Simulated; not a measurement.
# CH6AlClSi: results and run times by method

CH6AlClSi (SMILES C[SiH2][AlH][Cl]) has 10 atoms, and is taken here as neutral and with spin multiplicity 1. A run at the CCSD(T)/def2-SVP level (98 basis functions) needed 16 s, on 2 threads of an AMD EPYC (Zen 3). Every run below took under a minute.

Neighbour distances include: Al–Cl 2.13 Å, Al–Si 2.45 Å, Si–C 1.90 Å, Si–H 1.51 Å. Single points, run with an electronic-structure code. Each one ran with 2 threads of an AMD EPYC (Zen 3).
- MP2 (def2-TZVPP, 241 functions; 16 frozen orbitals): 20 s; energy −1032.39995 hartree, correlation energy −0.56880 hartree
- CCSD(T) (def2-SVP, 98 functions; 16 frozen orbitals): 16 s; energy −1031.95445 hartree, correlation energy −0.51135 hartree

No ratio is drawn from the two times, since the runs differ in settings.

Another geometry was used too. Neighbour distances include: Al–Cl 2.03 Å, Al–Si 2.43 Å, Si–C 1.91 Å, Si–H 1.49 Å. Single point, run with an electronic-structure code. Settings: def2-SVP (98 functions); no search from other starts. r²SCAN-D4 took 4.8 s on 2 threads of an AMD EPYC (Zen 3). Result: energy −1033.44660 hartree.

The CCSD(T)/def2-SVP run was launched with `dft run input.yaml --threads 2 --pin off --max-ram 4350MiB --events-out events.jsonl --progress --plain --runs-dir runs`.

Each time is the wall time of a single run on a host shared with other jobs, which makes it rough. The program was a development build of December 2026, and later builds may differ in speed. Unless noted, its times include a search for a lower state from other starts. Results belong to these settings; their convergence is not shown here.
